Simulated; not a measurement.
# Timings for C12H8I: PBE, MP2 and more

C12H8I (SMILES c1ccc2c(c1)[I+]c1ccccc1-2) has 21 atoms, and is taken here with a charge of +1 and with spin multiplicity 1. A run at the MP2/def2-SVP level (234 basis functions) took 15 s, on 4 threads of an Arm Neoverse V1, building on an earlier run.

Neighbour distances: C–I 2.14 Å, C–C 1.39 to 1.46 Å, C–H 1.10 Å. Single points, run with an electronic-structure code. Settings: no search from other starts; core potential; started from an earlier run. Hardware for each run: 4 threads of an Arm Neoverse V1.

| Method | Basis | Energy (hartree) | Correlation energy (hartree) | HOMO–LUMO gap (eV) | Wall time | Notes |
| --- | --- | --- | --- | --- | --- | --- |
| PBE-D4 | def2-TZVP (470 functions) | −759.10365 | – | 2.21 | 18 s |  |
| r²SCAN-D4 | def2-TZVP (470 functions) | −759.53314 | – | 2.48 | 36 s | also forces |
| HF | def2-TZVP (470 functions) | −755.59945 | – | 9.01 | 56 s |  |
| PBE0-D4 | def2-TZVP (470 functions) | −759.15528 | – | 3.90 | 63 s | also forces |
| r²SCANh-D4 | def2-TZVP (470 functions) | −759.49751 | – | 3.12 | 50 s |  |
| MP2 | def2-SVP (234 functions) | −756.76545 | −1.67242 | – | 15 s | 16 frozen orbitals |

No ratio to PBE-D4/def2-TZVP is drawn for the higher levels, because of different settings or a start from an earlier run.

The MP2/def2-SVP run was launched with `dft run in.yaml --threads 4 --pin off --events-out ev --progress --plain --max-ram 6963MiB`.

Times are wall-clock times, each measured once on a shared host, where other jobs can slow it. The times of the program are those of a development build of December 2026. Results belong to these settings; their convergence is not shown here.
